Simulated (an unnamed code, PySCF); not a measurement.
# C3H10GaN: results and run times by method

C3H10GaN (SMILES [NH3+][GaH2-][CH]1CC1) has 15 atoms, and is taken here as neutral and with spin multiplicity 1. A TDDFT calculation at the B3LYP/def2-SVPD level (198 basis functions) finished in PySCF.

Neighbour distances include: Ga–N 2.17 Å, Ga–C 2.00 Å, C–C 1.49 to 1.51 Å, Ga–H 1.55 to 1.56 Å. Single points, computed with the unnamed code. Each run used 4 threads of an Arm Neoverse V2.
- r²SCAN-D4 (def2-SVP, 138 functions; no search from other starts): 1.6 s; energy −2099.42783 hartree
- HF (STO-3G, 48 functions): 0.18 s; energy −2072.63249 hartree

No ratio is drawn from the two times, since the runs differ in settings.

Another geometry was used too. Neighbour distances include: Ga–N 2.13 Å, Ga–C 1.99 Å, C–C 1.45 to 1.54 Å, Ga–H 1.55 to 1.63 Å. TDDFT calculation with polarisability, computed with PySCF 2.14.0 (with in-house routines). Settings: def2-SVPD (198 functions); density fitting; B3LYP (5 singlets and 2 triplets). Result: lowest singlet excitation 4.48 eV, HOMO–LUMO gap 5.29 eV.

The r²SCAN-D4/def2-SVP run was launched with `dft run input.yaml --threads 4 --pin off --max-ram 7830MiB --events-out events.jsonl --progress --plain --runs-dir runs`.

Times are wall-clock times, each measured once on a shared host, where other jobs can slow it. The times of the unnamed code are those of a development build of December 2026. Unless noted, its times include a search for a lower state from other starts. Results belong to these settings; their convergence is not shown here.
